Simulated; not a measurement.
GaAlNH3 at 8 levels of theory: results, times and hardware

GaAlNH3 has 6 atoms, and is taken here with a charge of +1 and with spin multiplicity 2. A run at the CCSD(T)/def2-TZVPP level (163 basis functions) finished in 2.3 min, on 2 threads of an Arm Neoverse V1.

Neighbour distances: Ga–N 1.89 Å, Al–N 1.78 Å, Al–H 1.59 Å, N–H 1.02 Å. Single points, run with an electronic-structure code. Settings: unrestricted. Hardware for each run: 2 threads of an Arm Neoverse V1.

Method     Basis                       Energy (hartree)  Correlation energy (hartree)  Wall time  Notes
PBE-D4     def2-TZVPP (163 functions)  −2223.09960       –                             6.0 s
r²SCAN-D4  def2-TZVPP (163 functions)  −2223.52045       –                             14 s
B3LYP-D4   def2-TZVPP (163 functions)  −2223.67685       –                             10 s
PBE0-D4    def2-TZVPP (163 functions)  −2223.15808       –                             8.5 s
ωB97M-V    def2-TZVPP (163 functions)  −2223.44458       –                             27 s
B2PLYP     def2-TZVPP (163 functions)  −2223.06807       –                             14 s       15 frozen orbitals
MP2        def2-QZVPP (306 functions)  −2221.93084       −0.72317                      2.1 min    15 frozen orbitals
CCSD(T)    def2-TZVPP (163 functions)  −2221.65450       −0.49724                      2.3 min    15 frozen orbitals

No ratio to PBE-D4/def2-TZVPP is drawn for the higher levels, because of different settings or searches for a lower state.

The CCSD(T)/def2-TZVPP run was launched with:
    dft run in.yaml --threads 2 --pin off --events-out ev --progress --plain --max-ram 4352MiB

Times are wall-clock times, each measured once on a shared host, where other jobs can slow it. The program was a development build of December 2026, and later builds may differ in speed. Unless noted, its times include a search for a lower state from other starts. The results hold for the settings shown, and need not be converged.
